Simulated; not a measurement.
# AlN2H3 at 3 levels of theory: results, times and hardware

AlN2H3 (SMILES N#[N+][AlH3-]) has 6 atoms, and is taken here as neutral and with spin multiplicity 1. A run at the CCSD(T)/def2-TZVPP level (146 basis functions) needed 8.7 s, on 2 threads of an Arm Neoverse V2. Every run below took under ten seconds.

Neighbour distances: Al–N 2.14 Å, N–N 1.09 Å, Al–H 1.59 Å. Single points, computed with an electronic-structure code. Each run used 2 threads of an Arm Neoverse V2.
- PBE0 (def2-TZVPD, 144 functions; also forces): 1.7 s; energy −353.53556 hartree, HOMO–LUMO gap 6.15 eV, dipole 1.94 D
- CCSD(T) (def2-TZVPP, 146 functions; 7 frozen orbitals): 8.7 s; energy −353.14658 hartree, correlation energy −0.51593 hartree

No cost ratio is given, since the runs differ in settings.

Another geometry was used too. Neighbour distances: Al–N 1.93 Å, N–N 1.10 Å, Al–H 1.56 Å. Single point, computed with an electronic-structure code. Settings: def2-SVP (61 functions); no search from other starts. r²SCAN-D4 took 0.74 s on 2 threads of an Arm Neoverse V2. Result: energy −353.46925 hartree.

The CCSD(T)/def2-TZVPP run was launched with `dft run input.yaml --threads 2 --pin off --max-ram 4350MiB --events-out events.jsonl --progress --plain --runs-dir runs`.

Times are wall-clock times, each measured once on a shared host, where other jobs can slow it. The times of the program are those of a development build of December 2026. Unless noted, its times include a search for a lower state from other starts. The results hold for the settings shown, and need not be converged.
